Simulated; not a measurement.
# How long does r²SCAN take for C4H8S2?

C4H8S2 (SMILES CC(=S)CCS) has 14 atoms, and is taken here as neutral and with spin multiplicity 1. A run at the r²SCAN-D4/def2-SVP level (132 basis functions) needed 2.1 s, on 4 threads of an Arm Neoverse V1. Every run below took under ten seconds.

Neighbour distances: C–S 1.63 to 1.83 Å, C–C 1.48 to 1.53 Å, S–H 1.33 Å, C–H 1.09 Å. Single points, computed with an electronic-structure code. Hardware for each run: 4 threads of an Arm Neoverse V1.

| Method | Basis | Energy (hartree) | Wall time | Notes |
| --- | --- | --- | --- | --- |
| r²SCAN-D4 | def2-SVP (132 functions) | −953.09456 | 2.1 s | no search from other starts |
| HF | STO-3G (46 functions) | −940.58588 | 0.20 s |  |

No cost ratio is given, since the runs differ in settings.

The r²SCAN-D4/def2-SVP run was launched with `dft run input.yaml --threads 4 --pin off --max-ram 7830MiB --events-out events.jsonl --progress --plain --runs-dir runs`.

Times are wall-clock times, each measured once on a host shared with other jobs, which makes it rough. The times of the program are those of a development build of December 2026. Unless noted, its times include a search for a lower state from other starts. Results belong to these settings; their convergence is not shown here.
